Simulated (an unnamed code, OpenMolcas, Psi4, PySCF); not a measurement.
# What PBE and CCSD(T) cost for AlClF2

AlClF2 (SMILES [F][Al]([F])[Cl]) has 4 atoms, and is taken here as neutral and with spin multiplicity 1. A run at the CCSD(T)/def2-TZVPP level (146 basis functions) needed 7.5 s in the unnamed code, on 4 threads of an Arm Neoverse V2.

Neighbour distances: Al–Cl 2.06 Å, Al–F 1.63 Å. The geometry need not be a minimum. Single points, run with the unnamed code.

| Method | Basis | Energy (hartree) | Correlation energy (hartree) | HOMO–LUMO gap (eV) | Wall time | Hardware | Notes |
| --- | --- | --- | --- | --- | --- | --- | --- |
| LDA | def2-TZVPP (146 functions) | −898.85259 | – | – | 0.35 s | 4 threads, Arm Neoverse V2 |  |
| PBE-D4 | def2-TZVPP (146 functions) | −902.14228 | – | – | 0.50 s | 4 threads, Arm Neoverse V2 |  |
| B97M-V | def2-TZVPP (146 functions) | −902.40550 | – | – | 1.9 s | 4 threads, Arm Neoverse V2 |  |
| r²SCAN-D4 | def2-TZVPP (146 functions) | −902.52139 | – | – | 1.3 s | 4 threads, Arm Neoverse V2 |  |
| HF | def2-SVPD (97 functions) | −900.16419 | – | 14.18 | 2.0 s | 1 thread, Arm Neoverse V2 |  |
| B3LYP-D4 | def2-TZVPP (146 functions) | −902.69720 | – | – | 0.80 s | 4 threads, Arm Neoverse V2 |  |
| PBE0-D4 | def2-TZVPP (146 functions) | −902.20038 | – | 8.57 | 0.80 s | 4 threads, Arm Neoverse V2 |  |
| ωB97M-V | def2-TZVPP (146 functions) | −902.57709 | – | – | 2.6 s | 4 threads, Arm Neoverse V2 |  |
| PBE-QIDH | def2-TZVPP (146 functions) | −902.01056 | – | – | 1.3 s | 4 threads, Arm Neoverse V2 | 12 frozen orbitals |
| MP2 | def2-QZVPP (254 functions) | −901.50750 | −0.83299 | – | 2.5 s | 4 threads, Arm Neoverse V2 | 12 frozen orbitals |
| RPA@PBE | def2-TZVPP (146 functions) | −901.74821 | −1.15316 | – | 1.1 s | 4 threads, Arm Neoverse V2 | 12 frozen orbitals |
| CCSD(T) | def2-TZVPP (146 functions) | −901.44113 | −0.79716 | – | 7.5 s | 4 threads, Arm Neoverse V2 | 12 frozen orbitals |
| CCSDT | STO-3G (28 functions) | −889.92626 | −0.07734 | – | 0.44 s | 1 thread, Arm Neoverse V2 | 12 frozen orbitals |
| CCSDT(Q) | STO-3G (28 functions) | −889.92663 | −0.07771 | – | 0.52 s | 1 thread, Arm Neoverse V2 | 12 frozen orbitals |
| CCSDTQ | STO-3G (28 functions) | −889.92645 | −0.07753 | – | 16 s | 1 thread, Arm Neoverse V2 | 12 frozen orbitals |
| full CI | STO-3G (28 functions) | −889.92641 | – | – | 9.6 s | 1 thread, Arm Neoverse V2 | 12 frozen orbitals |

With matching settings and hardware, PBE-QIDH/def2-TZVPP took about 0.67 times as long as B97M-V/def2-TZVPP, RPA@PBE/def2-TZVPP about 0.59 times and CCSD(T)/def2-TZVPP about 3.9 times. A ratio under one can come from fewer iterations or a quieter host. No ratio to B97M-V/def2-TZVPP is drawn for some of the others, because of different hardware or settings or a very short run.

The geometry is the same as above. Single points, computed with Psi4 1.11. Settings: def2-SVPD (97 functions).

| Method | Energy (hartree) | Correlation energy (hartree) | HOMO–LUMO gap (eV) | Dipole (D) | Notes |
| --- | --- | --- | --- | --- | --- |
| PBE | −901.66417 | – | 6.16 | 0.51 | also forces |
| r²SCAN | −902.04464 | – | 7.09 | 0.46 |  |
| HSE06 | −901.77590 | – | 7.69 | 0.51 |  |
| B2PLYP | −901.78840 | – | – | – | 12 frozen orbitals; density fitting for correlation |
| MP2 | −900.75856 | −0.59437 | – | – | 12 frozen orbitals |
| MP3 | −900.76524 | −0.60104 | – | – | 12 frozen orbitals |
| CCSD(T) | −900.78605 | −0.62186 | – | – | 12 frozen orbitals |

No ratio to PBE is drawn for the higher levels, since the runs differ in hardware or settings. MP2 gives 96 % of the correlation energy of CCSD(T). A busy host probably lengthened the runs of MP3 and CCSD(T).

The geometry is the same as above. Single points, run with PySCF 2.14.0. Settings: def2-SVPD (97 functions). Each one ran with 1 thread of an Intel Xeon at 2.7 GHz.

| Method | Energy (hartree) | Correlation energy (hartree) | HOMO–LUMO gap (eV) | Dipole (D) | Notes |
| --- | --- | --- | --- | --- | --- |
| PBE | −901.66417 | – | 6.16 | 0.51 |  |
| r²SCAN | −902.04472 | – | 7.09 | 0.46 |  |
| PBE0 | −901.72390 | – | 8.48 | 0.52 |  |
| B2PLYP | −901.78836 | – | – | – | 12 frozen orbitals |
| CCSD(T) | −900.78605 | −0.62186 | – | – | 12 frozen orbitals |

The geometry is the same as above. Single points, run with OpenMolcas 26.06. Settings: def2-SVPD (97 functions). Each run used 1 thread of an Arm Neoverse V2.

| Method | Energy (hartree) | Correlation energy (hartree) | HOMO–LUMO gap (eV) | Dipole (D) | Notes |
| --- | --- | --- | --- | --- | --- |
| PBE | −901.66417 | – | 6.16 | 0.51 | also forces |
| r²SCAN | −902.04473 | – | 7.09 | 0.46 | also forces |
| HF | −900.16419 | – | 14.18 | 0.49 | also forces |
| PBE0 | −901.72390 | – | 8.48 | 0.52 | also forces |
| B2PLYP | −901.78836 | – | – | – | 12 frozen orbitals |
| MP2 | −900.75856 | −0.59437 | – | – | 12 frozen orbitals |
| CCSD(T) | −900.78605 | −0.62186 | – | – | 12 frozen orbitals; Cholesky decomposition |

The CCSD(T)/def2-TZVPP run was launched with `dft run in.yaml --threads 4 --pin off --events-out ev --progress --plain --max-ram 9574MiB`.

Times are wall-clock times, each measured once on a host shared with other jobs, which makes it rough. The times of the unnamed code are those of a development build of December 2026. Unless noted, its times include a search for a lower state from other starts. Results belong to these settings; their convergence is not shown here.
